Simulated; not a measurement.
# Timings for C4H4MgO10: PBE, MP2 and more

C4H4MgO10 has 19 atoms, and is taken here with a charge of −2 and with spin multiplicity 1. A run at the MP2/def2-SVPD level (363 basis functions) finished in 37 s, on 4 threads of an Arm Neoverse V1, building on an earlier run. Every run below took under five minutes.

Neighbour distances: Mg–O 2.04 to 2.39 Å, C–O 1.23 to 1.31 Å, C–C 1.59 Å, O–H 0.99 Å. Single points, computed with an electronic-structure code. Settings: no search from other starts. Each run used 4 threads of an Arm Neoverse V1.

| Method | Basis | Energy (hartree) | Correlation energy (hartree) | HOMO–LUMO gap (eV) | Wall time | Notes |
| --- | --- | --- | --- | --- | --- | --- |
| PBE-D4 | def2-TZVPD (619 functions) | −1106.86524 | – | 3.57 | 29 s | started from an earlier run; also forces |
| r²SCAN-D4 | def2-TZVPD (619 functions) | −1107.45291 | – | 4.02 | 40 s | started from an earlier run |
| HF | STO-3G (83 functions) | −1087.31591 | – | 13.86 | 0.70 s |  |
| PBE0-D4 | def2-TZVPD (619 functions) | −1106.83808 | – | 5.79 | 70 s | started from an earlier run |
| MP2 | def2-SVPD (363 functions) | −1104.18355 | −2.56145 | – | 37 s | 15 frozen orbitals; started from an earlier run |

No ratio to PBE-D4/def2-TZVPD is drawn for r²SCAN-D4/def2-TZVPD, PBE0-D4/def2-TZVPD or MP2/def2-SVPD, since the runs differ in settings. The highest filled level lies above zero in at least one run, where the extra charge is then held only by the finite basis.

The MP2/def2-SVPD run was launched with `dft run in.yaml --threads 4 --pin off --events-out ev --progress --plain --max-ram 9574MiB`.

Times are wall-clock times, each measured once on a host shared with other jobs, which makes it rough. The program was a development build of December 2026, and later builds may differ in speed. Results belong to these settings; their convergence is not shown here.
